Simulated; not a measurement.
# The cost of calculations on C2H2OSi

C2H2OSi (SMILES [O-]C#C[SiH2]) has 6 atoms, and is taken here with a charge of −1 and with spin multiplicity 2. A run at the CCSD(T)/def2-SVPD level (103 basis functions) needed 15 s, on 2 threads of an Intel Xeon 6975P-C (Granite Rapids). Every run below took under a minute.

Neighbour distances: Si–C 1.76 Å, C–O 1.21 Å, C–C 1.27 Å, Si–H 1.52 Å. Single points, computed with an electronic-structure code. Settings: unrestricted. Each one ran with 2 threads of an Intel Xeon 6975P-C (Granite Rapids).
- PBE0 (def2-TZVPD, 175 functions; also forces): 4.5 s; energy −441.87825 hartree
- MP2 (def2-TZVPPD, 196 functions; 8 frozen orbitals): 3.9 s; energy −441.37375 hartree, correlation energy −0.65372 hartree
- CCSD(T) (def2-SVPD, 103 functions; 8 frozen orbitals): 15 s; energy −441.04392 hartree, correlation energy −0.59740 hartree

No ratio to PBE0/def2-TZVPD is drawn for MP2/def2-TZVPPD or CCSD(T)/def2-SVPD, since the runs differ in settings.

Another geometry was used too. Neighbour distances: Si–C 1.78 Å, C–O 1.22 Å, C–C 1.24 Å, Si–H 1.49 Å. Single point, run with an electronic-structure code. Settings: def2-SVPD (103 functions); unrestricted; no search from other starts. r²SCAN-D4 took 1.4 s on 2 threads of an Intel Xeon 6975P-C (Granite Rapids). Result: energy −441.79979 hartree.

The highest filled level lies above zero in at least one run, where the extra charge is then held only by the finite basis.

The CCSD(T)/def2-SVPD run was launched with `dft run input.yaml --threads 2 --pin off --max-ram 4350MiB --events-out events.jsonl --progress --plain --runs-dir runs`.

Times are wall-clock times, each measured once on a host shared with other jobs, which makes it rough. The times of the program are those of a development build of December 2026. Unless noted, its times include a search for a lower state from other starts. The results hold for the settings shown, and need not be converged.
